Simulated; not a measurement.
# C4H4ClF3: results and run times by method

C4H4ClF3 (SMILES C=C(F)CC(F)(F)Cl) has 12 atoms, and is taken here as neutral and with spin multiplicity 1. A run at the r²SCAN-D4/def2-SVP level (136 basis functions) finished in 1.6 s, on 4 threads of an Arm Neoverse V1. Every run below took under ten seconds.

Neighbour distances: C–Cl 1.79 Å, C–F 1.35 Å, C–C 1.32 to 1.52 Å, C–H 1.07 to 1.10 Å. Single points, computed with an electronic-structure code. Hardware for each run: 4 threads of an Arm Neoverse V1.
- r²SCAN-D4 (def2-SVP, 136 functions; no search from other starts): 1.6 s; energy −913.80549 hartree
- HF (STO-3G, 48 functions): 0.20 s; energy −900.60952 hartree

No cost ratio is given, since the runs differ in settings.

The r²SCAN-D4/def2-SVP run was launched with `dft run input.yaml --threads 4 --pin off --max-ram 7830MiB --events-out events.jsonl --progress --plain --runs-dir runs`.

Each time is the wall time of a single run on a shared host, where other jobs can slow it. The program was a development build of December 2026, and later builds may differ in speed. Unless noted, its times include a search for a lower state from other starts. Results belong to these settings; their convergence is not shown here.
